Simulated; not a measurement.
# How long does HSE06 take for Mg14Si7?

The system is a slab of composition Mg14Si7. A run at the HSE06 level (21 atoms, 4×4×1 k mesh) finished in 8.7 min, on 4 threads of an AMD EPYC 7R43 (Zen 3).

Cell: 21 atoms, edges of 4.500, 6.365 and 27.501 Å, angles of 90°. Single points with fields on a grid, run with an electronic-structure code. Settings: plane waves to 420 eV with PAW (an earlier set); no spin polarisation. Each run used 4 threads of an AMD EPYC 7R43 (Zen 3).

| Method | k mesh | Gap (eV) | Largest force (eV/Å) | Wall time | Notes |
| --- | --- | --- | --- | --- | --- |
| PBE | 10×8×1 | 0.28 | 0.007 | 95 s | also forces |
| HSE06 | 4×4×1 | 0.65 | – | 8.7 min |  |

No ratio is drawn from the two times, since the runs differ in settings.

Another structure of this composition, at the start: 21 atoms, edges of 4.476, 6.330 and 27.428 Å, angles of 90°. Relaxation of the atoms, run with an electronic-structure code. Settings: plane waves to 500 eV with PAW (an earlier set); a 5×4×1 k mesh; no spin polarisation. r²SCAN+rVV10 took 11 min on 4 threads of an Intel Xeon at 2.5 GHz (Skylake/Cascade Lake). Result: gap 0.65 eV.

The HSE06 run was launched with `dft run input.yaml --threads 4 --pin off --max-ram 12288MiB --backend cpu --events-out ev --progress --plain --runs-dir out`.

Each time is the wall time of a single run on a shared host, where other jobs can slow it. The program was a development build of December 2026, and later builds may differ in speed. Gaps lie between the cell's highest filled and lowest empty level on the k mesh. Results belong to these settings; their convergence is not shown here.
